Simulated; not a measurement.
# C2H4FLiSi at 2 levels of theory: results, times and hardware

C2H4FLiSi has 9 atoms, and is taken here as neutral and with spin multiplicity 1. A run at the r²SCAN-D4/def2-SVP level (89 basis functions) took 3.3 s, on 1 thread of an Arm Neoverse V1. Every run below took under ten seconds.

Neighbour distances include: Si–C 1.76 Å, C–C 1.32 Å, Li–F 1.54 Å, Li–C 2.15 Å. Single points, run with an electronic-structure code. Hardware for each run: 1 thread of an Arm Neoverse V1.

| Method | Basis | Energy (hartree) | Wall time | Notes |
| --- | --- | --- | --- | --- |
| r²SCAN-D4 | def2-SVP (89 functions) | −475.06774 | 3.3 s | no search from other starts |
| HF | STO-3G (33 functions) | −467.99162 | 0.35 s |  |

No cost ratio is given, since the runs differ in settings.

The r²SCAN-D4/def2-SVP run was launched with `dft run input.yaml --threads 1 --pin off --max-ram 2610MiB --events-out events.jsonl --progress --plain --runs-dir runs`.

Each time is the wall time of a single run on a host shared with other jobs, which makes it rough. The program was a development build of December 2026, and later builds may differ in speed. Unless noted, its times include a search for a lower state from other starts. Results belong to these settings; their convergence is not shown here.
